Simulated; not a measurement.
# What PBE0 and CCSD(T) cost for InPNF

InPNF (SMILES FP=[N][In]) has 4 atoms, and is taken here as neutral and with spin multiplicity 1. A run at the CCSD(T)/def2-TZVPP level (154 basis functions) finished in 79 s, on 1 thread of an AMD EPYC (Zen 3). Every run below took under five minutes.

Neighbour distances: In–N 2.15 Å, P–F 1.66 Å, P–N 1.54 Å. Single points, run with an electronic-structure code. Settings: core potential. Each run used 1 thread of an AMD EPYC (Zen 3).

| Method | Basis | Energy (hartree) | Correlation energy (hartree) | HOMO–LUMO gap (eV) | Dipole (D) | Wall time | Notes |
| --- | --- | --- | --- | --- | --- | --- | --- |
| PBE0 | def2-TZVPD (176 functions) | −685.93815 | – | 4.53 | 2.50 | 20 s | also forces |
| CCSD(T) | def2-TZVPP (154 functions) | −684.86686 | −0.89278 | – | – | 79 s | 11 frozen orbitals |

No ratio is drawn from the two times, since the runs differ in settings.

The CCSD(T)/def2-TZVPP run was launched with `dft run input.yaml --threads 1 --pin off --max-ram 2610MiB --events-out events.jsonl --progress --plain --runs-dir runs`.

Each time is the wall time of a single run on a shared host, where other jobs can slow it. The program was a development build of December 2026, and later builds may differ in speed. Unless noted, its times include a search for a lower state from other starts. The results hold for the settings shown, and need not be converged.
